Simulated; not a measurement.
# B23HO36: results and run times by method

The system is a supercell of composition B23HO36. A run at the HSE06 level (60 atoms, 1×1×1 shifted k mesh) needed 54 s, on 8 threads of an Intel Xeon Platinum 8488C (Sapphire Rapids), building on an earlier run. Every run below took under a minute.

Cell: 60 atoms, edges of 11.257, 11.257 and 9.429 Å, angles of 131.3°, 131.3° and 84°, 9.13 Å³ per atom. Single points with forces, run with an electronic-structure code. Settings: no spin polarisation. Hardware for each run: 8 threads of an Intel Xeon Platinum 8488C (Sapphire Rapids).
- PBEsol (plane waves to 420 eV with PAW (an earlier set); 2×2×2 shifted mesh; started from an earlier run; also populations and analysis of states): 16 s; gap 4.43 eV, largest force 0.098 eV/Å
- r²SCAN (plane waves to 500 eV with PAW (an earlier set); 1×1×1 shifted mesh): 10 s; gap 5.19 eV, largest force 0.568 eV/Å
- HSE06 (plane waves to 420 eV with PAW (an earlier set); 1×1×1 shifted mesh; started from an earlier run; also populations and analysis of states): 54 s; gap 6.97 eV, largest force 0.744 eV/Å

No ratio to PBEsol is drawn for r²SCAN or HSE06, since the runs differ in settings.

The HSE06 run was launched with `dft run input.yaml --threads 8 --pin off --max-ram 18841MiB --backend cpu --events-out ev --progress --plain --runs-dir out`.

Times are wall-clock times, each measured once on a host shared with other jobs, which makes it rough. The times of the program are those of a development build of December 2026. Gaps lie between the cell's highest filled and lowest empty level on the k mesh. The 1×1×1 and 2×2×2 meshes are coarse, and a denser one would cost more. The results hold for the settings shown, and need not be converged.
